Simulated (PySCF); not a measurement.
# Timings for C14H7F4NO: PBE, B3LYP and more

C14H7F4NO (SMILES Fc1ccccc1-c1nc2cc(C(F)(F)F)ccc2o1) has 27 atoms, and is taken here as neutral and with spin multiplicity 1. An NMR calculation at the B3LYP/pcSseg-1 level (375 basis functions) needed 3.6 min in PySCF, on 1 thread of an Intel Xeon Platinum 8375C (Ice Lake). Every run below took under five minutes.

Neighbour distances include: C–F 1.34 to 1.35 Å, C–O 1.35 to 1.36 Å, C–N 1.30 to 1.37 Å, C–C 1.38 to 1.50 Å. NMR calculations, computed with PySCF 2.14.0 (with in-house routines). Settings: pcSseg-1 (375 functions); density fitting. Hardware for each run: 1 thread of an Intel Xeon Platinum 8375C (Ice Lake).

| Method | Mean C shielding (ppm) | Mean H shielding (ppm) | HOMO–LUMO gap (eV) | Wall time |
| --- | --- | --- | --- | --- |
| PBE | 46.1 | 23.69 | 3.26 | 4.5 min |
| B3LYP | 42.7 | 23.84 | 4.55 | 3.6 min |
| PBE0 | 48.7 | 23.58 | 4.90 | 3.2 min |

No ratio to PBE is drawn for B3LYP or PBE0, because of possibly different loads on the hosts.

Each time is the wall time of a single run on a shared host, where other jobs can slow it. The results hold for the settings shown, and need not be converged.
